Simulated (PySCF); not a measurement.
# How long does TPSSh take for C3H3LaO6?

C3H3LaO6 has 13 atoms, and is taken here with a charge of −1 and with spin multiplicity 1. A run at the TPSSh level (172 basis functions) took 41 s in PySCF, on 4 threads of an Intel Xeon at 2.5 GHz (Skylake/Cascade Lake), building on an earlier run. Every run below took under a minute.

Neighbour distances: La–O 2.68 Å, La–C 3.01 Å, C–O 1.25 Å, C–H 1.13 Å. Single points with forces, run with PySCF 2.14.0. Settings: La lcecp-0-SVP with ECP47, O def2-SVP, C def2-SVP, H def2-SVP (172 functions); density fitting; one f electron in the core, outside the multiplicity; started from an earlier run. Each run used 4 threads of an Intel Xeon at 2.5 GHz (Skylake/Cascade Lake).

| Method | Energy (hartree) | HOMO–LUMO gap (eV) | Wall time |
| --- | --- | --- | --- |
| r²SCAN | −593.18553 | 5.93 | 40 s |
| TPSSh | −593.45944 | 6.02 | 41 s |

No ratio is drawn from the two times, because of a start from an earlier run.

The TPSSh run was launched with `OMP_NUM_THREADS=4 python run.py`.

Times are wall-clock times, each measured once on a shared host, where other jobs can slow it. Results belong to these settings; their convergence is not shown here.
